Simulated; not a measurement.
# The cost of calculations on K8Zn8IF23

The system is a supercell of composition K8Zn8IF23 with a charge of −1 per cell. A run at the HSE06 level (40 atoms, 1×1×1 shifted k mesh) needed 33 s, on one NVIDIA H100 GPU and 2 threads of an AMD EPYC 7R13 (Zen 3). Every run below took under a minute.

Cell: 40 atoms, edges of 8.105 Å, angles of 90°, 13.31 Å³ per atom. Single point with forces, populations and analysis of states, computed with an electronic-structure code. Settings: plane waves to 420 eV with PAW; a 1×1×1 shifted k mesh; spin-polarised; symmetry off. HSE06 took 33 s on one NVIDIA H100 GPU and 2 threads of an AMD EPYC 7R13 (Zen 3). Result: gap 0.48 eV, largest force 0.146 eV/Å, net moment 1.00 μB.

At one k point in this cell, the results of HSE06 may be off.

Starting cell: 40 atoms, edges of 8.105 Å, angles of 90°, 13.31 Å³ per atom. Its atoms' positions may differ from those above. Relaxation of the atoms, computed with an electronic-structure code. Further output: populations and fields on a grid. Settings: plane waves to 420 eV with PAW; a 1×1×1 shifted k mesh; spin-polarised; symmetry off. PBEsol took 18 s on one NVIDIA H100 GPU and 2 threads of an AMD EPYC 7R13 (Zen 3). Result: gap 0.10 eV, net moment 0.98 μB.

The HSE06 run was launched with `dft run in.yaml --threads 2 --pin off --max-ram 30400MiB --runs-dir r --events-out ev --progress --plain --backend cuda --devices 0, --max-vram 18GiB`.

Times are wall-clock times, each measured once on a shared host, where other jobs can slow it. Other jobs may have used the GPU too. The program was a development build of December 2026, and later builds may differ in speed. With spin, its times can include a search for a lower state. Gaps lie between the cell's highest filled and lowest empty level on the k mesh. The 1×1×1 mesh is coarse, and a denser one would cost more. Results belong to these settings; their convergence is not shown here.
